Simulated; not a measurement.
# Timings for TlInTe2: PBE, HSE06 and more

The system is a crystal of composition TlInTe2. A run at the HSE06 level (8 atoms, 4×4×4 k mesh) took 2.1 min, on one NVIDIA H100 GPU and 2 threads of an AMD EPYC 7R13 (Zen 3). Every run below took under five minutes.

Cell: 8 atoms, space group I4/mcm, edges of 7.026 Å, angles of 105.3°, 105.3° and 118.1°, 32.79 Å³ per atom. Single points with forces, stress and bands on a path, computed with an electronic-structure code. Settings: no spin polarisation.

| Method | Basis | k mesh | Gap (eV) | Pressure (GPa) | Largest force (eV/Å) | Wall time | Hardware | Notes |
| --- | --- | --- | --- | --- | --- | --- | --- | --- |
| PBE | PAW, 420 eV | 6×6×6 | 0.53 | 1.7 | 0.219 | 21 s | 2 threads, AMD EPYC 7R13 (Zen 3) |  |
| r²SCAN | PAW, 500 eV | 6×6×6 | 0.84 | 0.9 | 0.026 | 26 s | 2 threads, AMD EPYC 7R13 (Zen 3) |  |
| HSE06 | PAW, 420 eV | 4×4×4 | 1.09 | 0.6 | 0.093 | 2.1 min | 1 × NVIDIA H100 + 2 threads, AMD EPYC 7R13 (Zen 3) | also fields on a grid |
| PBE0 | PAW, 420 eV | 4×4×4 | 1.68 | 0.5 | 0.122 | 2.2 min | 1 × NVIDIA H100 + 2 threads, AMD EPYC 7R13 (Zen 3) | also fields on a grid |

No ratio to PBE is drawn for r²SCAN, HSE06 or PBE0, since the runs differ in hardware or settings.

Starting cell: 8 atoms, space group I4/mcm, edges of 6.989 Å, angles of 105.3°, 105.3° and 118.1°, 32.28 Å³ per atom. Relaxations of cell and atoms, computed with an electronic-structure code. Settings: no spin polarisation.

| Method | Basis | k mesh | Relaxed volume (Å³/atom) | Gap (eV) | Wall time | Hardware | Notes |
| --- | --- | --- | --- | --- | --- | --- | --- |
| PBEsol | PAW, 420 eV | 8×8×8 | 31.49 | 0.16 | 2.7 min | 2 threads, Arm Neoverse V2 | also fields on a grid |
| r²SCAN | PAW (an earlier set), 500 eV | 6×6×6 | 34.09 | 1.03 | 2.7 min | 2 threads, Intel Xeon Platinum 8259CL (Cascade Lake) |  |

No ratio is drawn from the two times, since the runs differ in hardware and settings.

The r²SCAN (relaxation) run was launched with `dft run input.yaml --threads 2 --pin off --max-ram 5632MiB --backend cpu --events-out ev --progress --plain --runs-dir out`.

Each time is the wall time of a single run on a shared host, where other jobs can slow it. Other jobs may have used the GPU too. The times of the program are those of a development build of December 2026. Gaps are read on the k mesh, which can miss the band edges. The results hold for the settings shown, and need not be converged.
